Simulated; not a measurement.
C2H6N2NiP2 at 10 levels of theory: results, times and hardware

C2H6N2NiP2 has 13 atoms, and is taken here as neutral and with spin multiplicity 1. A run at the CCSD(T)/def2-SVP level (153 basis functions) finished in 62 s, on 4 threads of an Arm Neoverse V2, building on an earlier run. Every run below took under five minutes.

Neighbour distances: Ni–P 2.15 Å, Ni–C 1.84 to 1.85 Å, C–N 1.17 Å, P–H 1.42 Å. Single points, computed with an electronic-structure code. Settings: no search from other starts. Hardware for each run: 4 threads of an Arm Neoverse V2.

Method     Basis                      Energy (hartree)  Correlation energy (hartree)  HOMO–LUMO gap (eV)  Dipole (D)  Wall time  Notes
PBE-D4     def2-TZVP (279 functions)  −2379.73466       –                             2.97                0.17        5.0 s      started from an earlier run; also forces
B97M-V     def2-TZVP (279 functions)  −2379.96103       –                             3.38                –           21 s       started from an earlier run
r²SCAN-D4  def2-TZVP (279 functions)  −2380.32569       –                             3.30                –           8.5 s      started from an earlier run
HF         STO-3G (62 functions)      −2349.51858       –                             8.99                –           0.65 s
B3LYP-D4   def2-TZVP (279 functions)  −2380.58484       –                             5.36                –           8.0 s      started from an earlier run
PBE0-D4    def2-TZVP (279 functions)  −2379.75395       –                             5.98                –           9.5 s      started from an earlier run
PBE-QIDH   def2-TZVP (279 functions)  −2379.35527       –                             –                   –           13 s       19 frozen orbitals; started from an earlier run
MP2        def2-TZVP (279 functions)  −2378.18039       −1.71725                      –                   –           11 s       19 frozen orbitals; started from an earlier run
CCSD(T)    def2-SVP (153 functions)   −2377.18438       −1.38514                      –                   –           62 s       19 frozen orbitals; started from an earlier run

No ratio to PBE-D4/def2-TZVP is drawn for the higher levels, since the runs differ in settings.

Another geometry was used too. Neighbour distances: Ni–P 2.26 Å, Ni–C 1.93 to 1.94 Å, C–N 1.23 Å, P–H 1.49 Å. The geometry need not be a minimum. Single point, computed with an electronic-structure code. Settings: def2-TZVP (279 functions). RPA@HF (19 frozen orbitals) took 23 s on 4 threads of an Arm Neoverse V2. Result: energy −2378.21406 hartree, correlation energy −1.77950 hartree.

The CCSD(T)/def2-SVP run was launched with:
    dft run in.yaml --threads 4 --pin off --events-out ev --progress --plain --max-ram 4787MiB

Each time is the wall time of a single run on a host shared with other jobs, which makes it rough. The times of the program are those of a development build of December 2026. Unless noted, its times include a search for a lower state from other starts. Results belong to these settings; their convergence is not shown here.
